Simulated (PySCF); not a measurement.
What BLYP and M06-L cost for C2H6Pm

C2H6Pm has 9 atoms, and is taken here with a charge of +1 and with spin multiplicity 1. A run at the M06-L level (91 basis functions) took 8.3 s in PySCF, on 2 threads of an Arm Neoverse V1, building on an earlier run. Every run below took under ten seconds.

Neighbour distances: Pm–C 2.31 Å, C–H 1.11 Å. Single points with forces, run with PySCF 2.14.0. Settings: Pm lcecp-1-SVP with ECP50, C def2-SVP, H def2-SVP (91 functions); density fitting; 4 f electrons in the core, outside the multiplicity; started from an earlier run. Each one ran with 2 threads of an Arm Neoverse V1.

Method  Energy (hartree)  HOMO–LUMO gap (eV)  Wall time
BLYP    −113.51843        2.48                5.8 s
M06-L   −113.59829        3.52                8.3 s

No ratio is drawn from the two times, because of a start from an earlier run.

The M06-L run was launched with:
    OMP_NUM_THREADS=2 python run.py

Each time is the wall time of a single run on a host shared with other jobs, which makes it rough. Results belong to these settings; their convergence is not shown here.
